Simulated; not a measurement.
# C4H9NSi2 at 2 levels of theory: results, times and hardware

C4H9NSi2 (SMILES C[SiH2]C(C#N)=C[SiH3]) has 16 atoms, and is taken here as neutral and with spin multiplicity 1. A run at the r²SCAN-D4/def2-SVP level (151 basis functions) took 2.9 s, on 2 threads of an Intel Xeon at 2.7 GHz. Every run below took under ten seconds.

Neighbour distances include: Si–C 1.88 to 1.90 Å, C–N 1.15 Å, C–C 1.34 to 1.41 Å, Si–H 1.46 to 1.47 Å. Single points, computed with an electronic-structure code. Each one ran with 2 threads of an Intel Xeon at 2.7 GHz.

| Method | Basis | Energy (hartree) | Wall time | Notes |
| --- | --- | --- | --- | --- |
| r²SCAN-D4 | def2-SVP (151 functions) | −791.01677 | 2.9 s | no search from other starts |
| HF | STO-3G (52 functions) | −779.79005 | 0.55 s |  |

No ratio is drawn from the two times, since the runs differ in settings.

The r²SCAN-D4/def2-SVP run was launched with `dft run input.yaml --threads 2 --pin off --max-ram 5220MiB --events-out events.jsonl --progress --plain --runs-dir runs`.

Each time is the wall time of a single run on a host shared with other jobs, which makes it rough. The times of the program are those of a development build of December 2026. Unless noted, its times include a search for a lower state from other starts. The results hold for the settings shown, and need not be converged.
